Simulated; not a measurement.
Timings for AlBH4O: PBE, CCSD(T) and more

AlBH4O has 7 atoms, and is taken here with a charge of +1 and with spin multiplicity 2. A run at the CCSD(T)/def2-TZVPP level (160 basis functions) took 65 s, on 2 threads of an Arm Neoverse V1. Every run below took under five minutes.

Neighbour distances include: Al–O 1.70 Å, Al–B 2.12 Å, Al–H 1.60 Å, O–H 0.96 Å. Single points, computed with an electronic-structure code. Settings: unrestricted. Each run used 2 threads of an Arm Neoverse V1.

Method     Basis                       Energy (hartree)  Correlation energy (hartree)  Wall time  Notes
PBE-D4     def2-TZVPP (160 functions)  −344.33647        –                             3.9 s
r²SCAN-D4  def2-TZVPP (160 functions)  −344.51637        –                             8.0 s
B3LYP-D4   def2-TZVPP (160 functions)  −344.63649        –                             4.5 s
PBE0-D4    def2-TZVPP (160 functions)  −344.36119        –                             4.1 s
ωB97M-V    def2-TZVPP (160 functions)  −344.52813        –                             12 s
B2PLYP     def2-TZVPP (160 functions)  −344.40224        –                             6.0 s      7 frozen orbitals
MP2        def2-QZVPP (304 functions)  −343.95067        −0.41957                      32 s       7 frozen orbitals
CCSD(T)    def2-TZVPP (160 functions)  −343.95369        −0.43513                      65 s       7 frozen orbitals

No ratio to PBE-D4/def2-TZVPP is drawn for the higher levels, because of different settings or searches for a lower state.

The CCSD(T)/def2-TZVPP run was launched with:
    dft run in.yaml --threads 2 --pin off --events-out ev --progress --plain --max-ram 4352MiB

Times are wall-clock times, each measured once on a shared host, where other jobs can slow it. The program was a development build of December 2026, and later builds may differ in speed. Unless noted, its times include a search for a lower state from other starts. Results belong to these settings; their convergence is not shown here.
